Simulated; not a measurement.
Timings for Nb3Ga2: PBE and r²SCAN

The system is a crystal of composition Nb3Ga2. A run at the r²SCAN level (10 atoms, 6×6×8 k mesh) finished in 27 s, on 1 thread of an AMD EPYC 9R45 (Zen 5). Every run below took under five minutes.

Cell: 10 atoms, space group P4/m, edges of 6.692, 6.692 and 3.785 Å, angles of 90°, 16.95 Å³ per atom. Single points with forces and stress, computed with an electronic-structure code. Settings: a 6×6×8 k mesh; no spin polarisation. Hardware for each run: 1 thread of an AMD EPYC 9R45 (Zen 5).

Method  Basis        Gap (eV)  Pressure (GPa)  Largest force (eV/Å)  Wall time  Notes
PBE     PAW, 420 eV  none      0.0             0.003                 1.9 min    also bands on a path, DOS, Bader charges, populations and fields on a grid
r²SCAN  PAW, 500 eV  none      −2.1            0.056                 27 s

No ratio is drawn from the two times, since the runs differ in settings.

The r²SCAN run was launched with:
    dft run input.yaml --threads 1 --pin off --max-ram 2560MiB --backend cpu --events-out ev --progress --plain --runs-dir out

Each time is the wall time of a single run on a host shared with other jobs, which makes it rough. The program was a development build of December 2026, and later builds may differ in speed. The results hold for the settings shown, and need not be converged.
